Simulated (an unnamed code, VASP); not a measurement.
# The cost of calculations on SrH2O7I2

The system is a periodic cell of composition SrH2O7I2. A run at the r²SCAN level (24 atoms, 4×4×4 k mesh) finished in 5.0 min in VASP, on one NVIDIA H100 GPU and 4 MPI ranks on an AMD EPYC 7R13 (Zen 3).

Starting cell: 24 atoms, space group C2/c, edges of 7.610, 7.610 and 8.900 Å, angles of 125.6°, 125.6° and 61.2°, 13.86 Å³ per atom. Relaxation of the atoms, run with the unnamed code. Further output: populations and field gradients. Settings: plane waves to 420 eV with PAW; a 4×4×4 k mesh; no spin polarisation; PBE. Result: gap 3.52 eV.

Cell: 24 atoms, space group C2/c, edges of 7.610, 7.610 and 8.900 Å, angles of 125.6°, 125.6° and 61.2°, 13.86 Å³ per atom. Single point with forces, stress and field gradients, run with VASP 6.6.1. Settings: plane waves to 580 eV with PAW (H, I, O, Sr_sv); a 4×4×4 k mesh; no spin polarisation. r²SCAN took 5.0 min on one NVIDIA H100 GPU and 4 MPI ranks on an AMD EPYC 7R13 (Zen 3). Result: gap 3.89 eV, pressure −2.9 GPa, largest force 0.883 eV/Å.

The forces show that the atoms are well away from equilibrium. The time of r²SCAN includes a first step with PBE, which took 2.6 min. A busy host probably lengthened the run of r²SCAN.

Each step of the r²SCAN run was launched with `mpirun -np 4 vasp_std > vasp.out`.

Each time is the wall time of a single run on a shared host, where other jobs can slow it. Other jobs may have used the GPU too. Gaps are read on the k mesh, which can miss the band edges. The results hold for the settings shown, and need not be converged.
